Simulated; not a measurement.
# What PBEsol and r²SCAN cost for CoIn31O48

The system is a supercell of composition CoIn31O48 with a charge of +1 per cell. A run at the r²SCAN level (80 atoms, 1×1×1 shifted k mesh) took 17 s, on one NVIDIA GB300 GPU and 8 threads of an Arm Neoverse V2. Every run below took under a minute.

Cell: 80 atoms, edges of 10.161 Å, angles of 90°, 13.12 Å³ per atom. Single point with forces, populations and analysis of states, computed with an electronic-structure code. Settings: plane waves to 500 eV with PAW; a 1×1×1 shifted k mesh; spin-polarised; symmetry off. r²SCAN took 17 s on one NVIDIA GB300 GPU and 8 threads of an Arm Neoverse V2. Result: gap 1.15 eV, net moment 1.00 μB.

Starting cell: 80 atoms, edges of 10.161 Å, angles of 90°, 13.12 Å³ per atom. Its atoms' positions may differ from those above. Relaxation of the atoms, run with an electronic-structure code. Further output: populations. Settings: plane waves to 420 eV with PAW; a 1×1×1 shifted k mesh; spin-polarised; symmetry off. PBEsol took 23 s on one NVIDIA GB200 GPU and 8 threads of an Arm Neoverse V2. Result: gap 0.54 eV, net moment 1.00 μB.

The r²SCAN run was launched with `dft run in.yaml --threads 8 --pin off --max-ram 118750MiB --runs-dir r --events-out ev --progress --plain --backend cuda --devices 0,`.

Each time is the wall time of a single run on a host shared with other jobs, which makes it rough. Other jobs may have used the GPU too. The times of the program are those of a development build of December 2026. With spin, its times can include a search for a lower state. Gaps lie between the cell's highest filled and lowest empty level on the k mesh. Results belong to these settings; their convergence is not shown here.
